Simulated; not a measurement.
# How long does ωB97 take for GaAsNH5?

GaAsNH5 (SMILES [NH2][GaH][AsH2]) has 8 atoms, and is taken here as neutral and with spin multiplicity 3, which need not be its ground state. A run at the ωB97/cc-pVTZ level (186 basis functions) took 31 s, on 4 threads of an Intel Xeon 6975P-C (Granite Rapids). Every run below took under a minute.

Neighbour distances include: Ga–As 2.42 Å, Ga–N 1.81 Å, As–H 1.52 Å, Ga–H 1.56 Å. Single point, run with an electronic-structure code. Settings: STO-3G (46 functions); unrestricted; density fitting. r²SCAN-D3(BJ) took 4.5 s on 4 threads of an Intel Xeon 6975P-C (Granite Rapids). Result: energy −4169.98086 hartree.

Another geometry was used too. Neighbour distances include: Ga–As 2.44 Å, Ga–N 1.77 Å, As–H 1.48 to 1.59 Å, Ga–H 1.51 Å. The geometry need not be a minimum. Single point with forces, computed with an electronic-structure code. Settings: cc-pVTZ (186 functions); unrestricted. ωB97 took 31 s on 4 threads of an Intel Xeon 6975P-C (Granite Rapids). Result: energy −4218.71647 hartree, dipole 2.92 D.

The ωB97/cc-pVTZ run was launched with `dft run in.yaml --threads 4 --pin off --events-out ev --progress --plain --max-ram 10444MiB`.

Each time is the wall time of a single run on a shared host, where other jobs can slow it. The program was a development build of December 2026, and later builds may differ in speed. Unless noted, its times include a search for a lower state from other starts. Results belong to these settings; their convergence is not shown here.
